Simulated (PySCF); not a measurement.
# Timings for DyN3H9: BP86, B3LYP and more

DyN3H9 has 13 atoms, and is taken here with a charge of +3 and with spin multiplicity 1. A run at the B3LYP level (120 basis functions) needed 19 s in PySCF, on 2 threads of an AMD EPYC (Zen 3), building on an earlier run.

Neighbour distances: Dy–N 2.40 Å, N–H 1.05 Å. Single points with forces, run with PySCF 2.14.0. Settings: Dy lcecp-1-SVP with ECP55, N def2-SVP, H def2-SVP (120 functions); density fitting; 9 f electrons in the core, outside the multiplicity; started from an earlier run. Each run used 2 threads of an AMD EPYC (Zen 3).
- BP86: 21 s; energy −205.65726 hartree, HOMO–LUMO gap 5.90 eV
- r²SCAN: 32 s; energy −205.52010 hartree, HOMO–LUMO gap 6.60 eV
- B3LYP: 19 s; energy −205.62068 hartree, HOMO–LUMO gap 7.55 eV
- PBE0: 20 s; energy −205.40166 hartree, HOMO–LUMO gap 8.23 eV

No ratio to BP86 is drawn for r²SCAN, B3LYP or PBE0, because of a start from an earlier run.

The B3LYP run was launched with `OMP_NUM_THREADS=2 python run.py`.

Each time is the wall time of a single run on a shared host, where other jobs can slow it. Results belong to these settings; their convergence is not shown here.
